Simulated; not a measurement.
# Si2H3OF2: results and run times by method

Si2H3OF2 (SMILES F[Si](F)O[SiH3]) has 8 atoms, and is taken here as neutral and with spin multiplicity 2. A run at the CCSD(T)/def2-TZVPP level (219 basis functions) finished in 5.2 min, on 4 threads of an Arm Neoverse V2. Every run below took under ten minutes.

Neighbour distances: Si–F 1.59 Å, Si–O 1.61 to 1.65 Å, Si–H 1.48 Å. Single points, computed with an electronic-structure code. Settings: unrestricted. Hardware for each run: 4 threads of an Arm Neoverse V2.

| Method | Basis | Energy (hartree) | Correlation energy (hartree) | Dipole (D) | Wall time | Notes |
| --- | --- | --- | --- | --- | --- | --- |
| BLYP-D4 | def2-TZVPP (219 functions) | −855.99746 | – | – | 2.2 s |  |
| revPBE-D4 | def2-TZVPP (219 functions) | −855.80391 | – | – | 2.3 s |  |
| B97M-V | def2-TZVPP (219 functions) | −855.76786 | – | – | 9.5 s |  |
| r²SCAN-D4 | def2-TZVPP (219 functions) | −855.85069 | – | 1.82 | 6.0 s | also forces |
| BHLYP-D4 | def2-TZVPP (219 functions) | −855.92563 | – | – | 3.6 s |  |
| HSE06-D4 | def2-TZVPP (219 functions) | −855.47640 | – | – | 3.9 s |  |
| PBE0-D4 | def2-TZVPP (219 functions) | −855.50115 | – | – | 3.5 s |  |
| PBE-QIDH | def2-TZVPP (219 functions) | −855.30001 | – | – | 4.7 s | 13 frozen orbitals |
| MP2 | def2-QZVPP (401 functions) | −854.76588 | −1.02930 | – | 16 s | 13 frozen orbitals |
| RPA@PBE | def2-TZVPP (219 functions) | −855.12517 | −1.49719 | – | 4.7 s | 13 frozen orbitals |
| CCSD(T) | def2-TZVPP (219 functions) | −854.70056 | −0.99743 | – | 5.2 min | 13 frozen orbitals |

No ratio to BLYP-D4/def2-TZVPP is drawn for the higher levels, because of different settings or searches for a lower state.

The CCSD(T)/def2-TZVPP run was launched with `dft run in.yaml --threads 4 --pin off --events-out ev --progress --plain --max-ram 10444MiB`.

Each time is the wall time of a single run on a shared host, where other jobs can slow it. The times of the program are those of a development build of December 2026. Unless noted, its times include a search for a lower state from other starts. The results hold for the settings shown, and need not be converged.
